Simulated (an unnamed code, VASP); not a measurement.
# CuI: results and run times by method

The system is a crystal of composition CuI. A run at the HSE06 level (4 atoms, 4×4×4 k mesh) took 2.9 min in the unnamed code, on 2 threads of an Arm Neoverse V1.

Cell: 4 atoms, space group Cmcm, edges of 5.019, 5.019 and 4.322 Å, angles of 90°, 90° and 91.4°, 27.21 Å³ per atom. Single points with forces and stress, run with the unnamed code. Settings: no spin polarisation.

| Method | Basis | k mesh | Gap (eV) | Pressure (GPa) | Largest force (eV/Å) | Wall time | Hardware | Notes |
| --- | --- | --- | --- | --- | --- | --- | --- | --- |
| PBE | PAW, 420 eV | 4×4×4 | 0.95 | 2.3 | 0.160 | 2.0 s | 4 threads, Arm Neoverse V1 |  |
| r²SCAN | PAW, 500 eV | 6×6×6 | 1.36 | 1.0 | 0.017 | 20 s | 2 threads, Arm Neoverse V1 | also bands on a path |
| HSE06 | PAW, 420 eV | 4×4×4 | 2.21 | 2.2 | 0.179 | 2.9 min | 2 threads, Arm Neoverse V1 | also bands on a path |
| PBE0 | PAW, 420 eV | 4×4×4 | 2.89 | 2.1 | 0.175 | 3.1 min | 2 threads, Arm Neoverse V1 | also bands on a path |

No ratio to PBE is drawn for r²SCAN, HSE06 or PBE0, since the runs differ in hardware and settings. The gap is 1.26 eV wider with HSE06 than with PBE.

The cell is the same as above. Single points with forces and stress, run with VASP 6.6.1. Settings: plane waves to 520 eV with PAW (Cu, I); no spin polarisation.

| Method | k mesh | Gap (eV) | Pressure (GPa) | Largest force (eV/Å) | Notes |
| --- | --- | --- | --- | --- | --- |
| LDA | 6×6×6 | 0.83 | −2.6 | 0.318 |  |
| r²SCAN | 6×6×6 | 1.36 | 1.0 | 0.036 |  |
| HSE06 | 2×2×4 | 2.18 | 2.1 | 0.194 | also fields on a grid |

From LDA to r²SCAN the gap goes from 0.83 to 1.36 eV.

Starting cell: 4 atoms, space group Cmcm, edges of 4.826, 4.826 and 4.367 Å, angles of 90°, 90° and 93.1°, 25.39 Å³ per atom. Relaxations of cell and atoms, run with the unnamed code. Settings: a 6×6×6 k mesh; no spin polarisation. Each run used 2 threads of an Arm Neoverse V2.

| Method | Basis | Relaxed volume (Å³/atom) | Gap (eV) | Wall time |
| --- | --- | --- | --- | --- |
| PBE-D4 | PAW, 420 eV | 25.60 | 0.87 | 27 s |
| r²SCAN+rVV10 | PAW, 500 eV | 27.21 | 1.31 | 98 s |

No cost ratio is given, since the runs differ in settings.

The HSE06 (unnamed code) run was launched with `dft run input.yaml --threads 2 --pin off --max-ram 2211MiB --backend cpu --events-out ev --progress --plain --runs-dir out`.

Times are wall-clock times, each measured once on a host shared with other jobs, which makes it rough. The unnamed code was a development build of December 2026, and later builds may differ in speed. Gaps are read on the k mesh, which can miss the band edges. Results belong to these settings; their convergence is not shown here.
